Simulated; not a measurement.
# CH7ClGe at 2 levels of theory: results, times and hardware

CH7ClGe has 10 atoms, and is taken here as neutral and with spin multiplicity 1. A geometry optimisation at the PBE0-D4/def2-SVP level (99 basis functions) finished in 26 s, on 2 threads of an Arm Neoverse V1. Every run below took under a minute.

Neighbour distances at the start: Ge–Cl 2.20 Å, Ge–H 1.53 Å, C–H 1.08 to 1.10 Å. No bond of normal length joins GeH3Cl and CH4, which come within 2.51 Å. Geometry optimisation, run with an electronic-structure code. Settings: def2-SVP (99 functions). PBE0-D4 took 26 s on 2 threads of an Arm Neoverse V1. Result: energy −2578.64495 hartree, dipole 1.95 D.

Neighbour distances at the start: Ge–Cl 2.20 Å, Ge–H 1.52 to 1.53 Å, C–H 1.08 to 1.09 Å. No bond of normal length joins GeH3Cl and CH4, which come within 2.43 Å. Geometry optimisation, computed with an electronic-structure code. Settings: def2-TZVP (158 functions). HF took 13 s on 4 threads of an Arm Neoverse V1. Result: energy −2576.87565 hartree, dipole 2.16 D.

The PBE0-D4/def2-SVP run was launched with `dft run input.yaml --threads 2 --pin off --max-ram 3072MiB --backend cpu --events-out ev --progress --plain --runs-dir out`.

Times are wall-clock times, each measured once on a shared host, where other jobs can slow it. The times of the program are those of a development build of December 2026. Unless noted, its times include a search for a lower state from other starts. The results hold for the settings shown, and need not be converged.
